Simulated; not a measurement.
# What r²SCAN and CCSD(T) cost for C3H6F2O

C3H6F2O (SMILES CC(F)(F)CO) has 12 atoms, and is taken here as neutral and with spin multiplicity 1. A run at the CCSD(T)/def2-SVP level (114 basis functions) took 18 s, on 2 threads of an Intel Xeon at 2.7 GHz. Every run below took under a minute.

Neighbour distances include: C–F 1.37 to 1.38 Å, C–O 1.40 Å, C–C 1.51 to 1.53 Å, O–H 0.97 Å. Single points, run with an electronic-structure code. Each one ran with 2 threads of an Intel Xeon at 2.7 GHz.
- MP2 (def2-TZVPP, 270 functions; 6 frozen orbitals): 7.5 s; energy −392.25858 hartree, correlation energy −1.24811 hartree
- CCSD(T) (def2-SVP, 114 functions; 6 frozen orbitals): 18 s; energy −391.57795 hartree, correlation energy −1.04047 hartree

No cost ratio is given, since the runs differ in settings.

Another geometry was used too. Neighbour distances include: C–F 1.36 to 1.37 Å, C–O 1.40 Å, C–C 1.52 to 1.54 Å, O–H 0.97 Å. Single point, computed with an electronic-structure code. Settings: def2-SVP (114 functions); no search from other starts. r²SCAN-D4 took 2.3 s on 2 threads of an Intel Xeon at 2.7 GHz. Result: energy −392.34931 hartree.

The CCSD(T)/def2-SVP run was launched with `dft run input.yaml --threads 2 --pin off --max-ram 4350MiB --events-out events.jsonl --progress --plain --runs-dir runs`.

Times are wall-clock times, each measured once on a host shared with other jobs, which makes it rough. The times of the program are those of a development build of December 2026. Unless noted, its times include a search for a lower state from other starts. Results belong to these settings; their convergence is not shown here.
